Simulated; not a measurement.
# Timings for CH4AlBSi: PBE, CCSD(T) and more

CH4AlBSi (SMILES B[Si]1=[CH][AlH]1) has 8 atoms, and is taken here as neutral and with spin multiplicity 1. A run at the CCSD(T)/def2-TZVPP level (202 basis functions) finished in 53 s, on 2 threads of an Arm Neoverse V1. Every run below took under a minute.

Neighbour distances include: Al–Si 2.29 Å, Si–C 1.78 Å, B–Si 1.98 Å, Al–C 1.85 Å. Single points, computed with an electronic-structure code. Settings: def2-TZVPP (202 functions). Hardware for each run: 2 threads of an Arm Neoverse V1.
- PBE-D4: 2.8 s; energy −596.83087 hartree
- r²SCAN-D4: 6.5 s; energy −597.11220 hartree
- B3LYP-D4: 3.7 s; energy −597.26657 hartree
- PBE0-D4: 3.9 s; energy −596.88750 hartree, HOMO–LUMO gap 3.73 eV
- ωB97M-V: 13 s; energy −597.12941 hartree
- CCSD(T) (12 frozen orbitals): 53 s; energy −596.15995 hartree, correlation energy −0.51074 hartree

On like hardware and at like settings, r²SCAN-D4 took about 2.3 times as long as PBE-D4, ωB97M-V about 4.6 times and CCSD(T) about 19 times.

The CCSD(T) run was launched with `dft run in.yaml --threads 2 --pin off --events-out ev --progress --plain --max-ram 4352MiB`.

Times are wall-clock times, each measured once on a shared host, where other jobs can slow it. The times of the program are those of a development build of December 2026. Unless noted, its times include a search for a lower state from other starts. Results belong to these settings; their convergence is not shown here.
